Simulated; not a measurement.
# Timings for AuGe127: PBEsol and HSE06

The system is a supercell of composition AuGe127 with a charge of −2 per cell. A run at the HSE06 level (128 atoms, 1×1×1 shifted k mesh) finished in 16 min, on one NVIDIA GB300 GPU and 8 threads of an Arm Neoverse V2.

Cell: 128 atoms, edges of 16.053 Å, angles of 60°, 22.85 Å³ per atom. Single point with forces, populations and analysis of states, computed with an electronic-structure code. Settings: plane waves to 420 eV with PAW; a 1×1×1 shifted k mesh; spin-polarised; symmetry off. HSE06 took 16 min on one NVIDIA GB300 GPU and 8 threads of an Arm Neoverse V2. Result: largest force 0.435 eV/Å.

At one k point in this cell, the results of HSE06 may be off.

Starting cell: 128 atoms, edges of 16.053 Å, angles of 60°, 22.85 Å³ per atom. Its atoms' positions may differ from those above. Relaxation of the atoms, run with an electronic-structure code. Further output: populations. Settings: plane waves to 420 eV with PAW; a 1×1×1 shifted k mesh; spin-polarised; symmetry off. PBEsol took 39 s on one NVIDIA GB300 GPU and 8 threads of an Arm Neoverse V2. Result: gap 0.09 eV, net moment 0.99 μB.

The HSE06 run was launched with `dft run in.yaml --threads 8 --pin off --max-ram 118750MiB --runs-dir r --events-out ev --progress --plain --backend cuda --devices 0,`.

Times are wall-clock times, each measured once on a shared host, where other jobs can slow it. Other jobs may have used the GPU too. The times of the program are those of a development build of December 2026. With spin, its times can include a search for a lower state. Gaps lie between the cell's highest filled and lowest empty level on the k mesh. Results belong to these settings; their convergence is not shown here.
